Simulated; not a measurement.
# The cost of calculations on BSiAsH4

BSiAsH4 has 7 atoms, and is taken here as neutral and with spin multiplicity 1. A run at the r²SCAN-D4/def2-SVP level (84 basis functions) needed 4.5 s, on 1 thread of an AMD EPYC (Zen 3). Every run below took under ten seconds.

Neighbour distances: Si–As 2.23 Å, As–H 1.56 Å, B–H 1.18 to 1.39 Å. Single points, run with an electronic-structure code. Hardware for each run: 1 thread of an AMD EPYC (Zen 3).
- r²SCAN-D4 (def2-SVP, 84 functions; no search from other starts): 4.5 s; energy −2552.07010 hartree, HOMO–LUMO gap 1.93 eV
- HF (STO-3G, 36 functions): 0.76 s; energy −2521.44572 hartree

No cost ratio is given, since the runs differ in settings.

The r²SCAN-D4/def2-SVP run was launched with `dft run input.yaml --threads 1 --pin off --max-ram 2610MiB --events-out events.jsonl --progress --plain --runs-dir runs`.

Each time is the wall time of a single run on a shared host, where other jobs can slow it. The times of the program are those of a development build of December 2026. Unless noted, its times include a search for a lower state from other starts. The results hold for the settings shown, and need not be converged.
